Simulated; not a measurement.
# What CAM-B3LYP and r²SCAN50 cost for Si2N2H8O

Si2N2H8O has 13 atoms, and is taken here with a charge of +1 and with spin multiplicity 2. A run at the r²SCAN50/def2-TZVPD level (272 basis functions) finished in 14 s, on 4 threads of an AMD EPYC 9R45 (Zen 5). Every run below took under a minute.

Neighbour distances include: Si–Si 2.35 Å, Si–O 1.66 Å, Si–N 1.71 to 1.74 Å, Si–H 1.49 to 1.50 Å. Single point with forces, run with an electronic-structure code. Settings: def2-TZVPD (272 functions); unrestricted. r²SCAN50 took 14 s on 4 threads of an AMD EPYC 9R45 (Zen 5). Result: energy −768.17350 hartree.

Another geometry was used too. Neighbour distances include: Si–Si 2.17 Å, Si–O 1.52 Å, Si–N 1.57 to 1.60 Å, Si–H 1.37 to 1.38 Å. The geometry need not be a minimum. Single point with forces, computed with an electronic-structure code. Settings: def2-mTZVP (130 functions); unrestricted. CAM-B3LYP-D3(BJ) took 5.5 s on 4 threads of an AMD EPYC 9R45 (Zen 5). Result: energy −768.19310 hartree.

The r²SCAN50/def2-TZVPD run was launched with `dft run in.yaml --threads 4 --pin off --events-out ev --progress --plain --max-ram 10444MiB`.

Times are wall-clock times, each measured once on a host shared with other jobs, which makes it rough. The times of the program are those of a development build of December 2026. Unless noted, its times include a search for a lower state from other starts. The results hold for the settings shown, and need not be converged.
